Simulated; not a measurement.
# Si2HO3F at 2 levels of theory: results, times and hardware

Si2HO3F (SMILES O=[Si](O)[Si](=O)F) has 7 atoms, and is taken here as neutral and with spin multiplicity 1. A run at the r²SCAN-D4/def2-SVP level (97 basis functions) took 3.9 s, on 1 thread of an Arm Neoverse V2. Every run below took under ten seconds.

Neighbour distances: Si–Si 2.25 Å, Si–F 1.61 Å, Si–O 1.50 to 1.61 Å, O–H 0.96 Å. Single points, computed with an electronic-structure code. Each run used 1 thread of an Arm Neoverse V2.

| Method | Basis | Energy (hartree) | HOMO–LUMO gap (eV) | Wall time | Notes |
| --- | --- | --- | --- | --- | --- |
| r²SCAN-D4 | def2-SVP (97 functions) | −904.56443 | 4.54 | 3.9 s | no search from other starts |
| HF | STO-3G (39 functions) | −891.24466 | – | 0.28 s |  |

No ratio is drawn from the two times, since the runs differ in settings.

The r²SCAN-D4/def2-SVP run was launched with `dft run input.yaml --threads 1 --pin off --max-ram 2610MiB --events-out events.jsonl --progress --plain --runs-dir runs`.

Times are wall-clock times, each measured once on a shared host, where other jobs can slow it. The times of the program are those of a development build of December 2026. Unless noted, its times include a search for a lower state from other starts. Results belong to these settings; their convergence is not shown here.
